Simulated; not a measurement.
# C2S2 at 2 levels of theory: results, times and hardware

C2S2 (SMILES [C]=C1SS1) has 4 atoms, and is taken here as neutral and with spin multiplicity 1. A run at the r²SCAN-D4/def2-SVP level (64 basis functions) finished in 0.32 s, on 2 threads of an AMD EPYC 9R45 (Zen 5). Every run below took under ten seconds.

Neighbour distances: S–S 2.05 Å, C–S 1.78 Å, C–C 1.27 Å. Single points, run with an electronic-structure code. Each one ran with 2 threads of an AMD EPYC 9R45 (Zen 5).
- r²SCAN-D4 (def2-SVP, 64 functions; no search from other starts): 0.32 s; energy −871.98355 hartree
- HF (STO-3G, 28 functions): 0.06 s; energy −860.95502 hartree

No cost ratio is given, since the runs differ in settings.

The r²SCAN-D4/def2-SVP run was launched with `dft run input.yaml --threads 2 --pin off --max-ram 4350MiB --events-out events.jsonl --progress --plain --runs-dir runs`.

Times are wall-clock times, each measured once on a shared host, where other jobs can slow it. The program was a development build of December 2026, and later builds may differ in speed. Unless noted, its times include a search for a lower state from other starts. Results belong to these settings; their convergence is not shown here.
